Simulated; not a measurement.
The cost of calculations on CH6GeOSn

CH6GeOSn has 10 atoms, and is taken here as neutral and with spin multiplicity 1. A run at the CCSD(T)/def2-SVP level (116 basis functions) took 25 s, on 2 threads of an Arm Neoverse V1. Every run below took under a minute.

Neighbour distances include: Sn–Ge 2.73 Å, Sn–O 2.36 Å, Sn–C 2.27 Å, Ge–O 2.00 Å. Single points, run with an electronic-structure code. Settings: core potential. Each one ran with 2 threads of an Arm Neoverse V1.

Method   Basis                       Energy (hartree)  Correlation energy (hartree)  Wall time  Notes
MP2      def2-TZVPP (244 functions)  −2405.99387       −1.00302                      9.0 s      15 frozen orbitals
CCSD(T)  def2-SVP (116 functions)    −2405.30917       −0.73058                      25 s       15 frozen orbitals

No ratio is drawn from the two times, since the runs differ in settings.

Another geometry was used too. Neighbour distances include: Sn–Ge 2.66 Å, Sn–O 2.32 Å, Sn–C 2.25 Å, Ge–O 2.03 Å. Single point, run with an electronic-structure code. Settings: def2-SVP (116 functions); no search from other starts; core potential. r²SCAN-D4 took 2.7 s on 2 threads of an Arm Neoverse V1. Result: energy −2407.90533 hartree.

The CCSD(T)/def2-SVP run was launched with:
    dft run input.yaml --threads 2 --pin off --max-ram 4350MiB --events-out events.jsonl --progress --plain --runs-dir runs

Each time is the wall time of a single run on a shared host, where other jobs can slow it. The program was a development build of December 2026, and later builds may differ in speed. Unless noted, its times include a search for a lower state from other starts. Results belong to these settings; their convergence is not shown here.
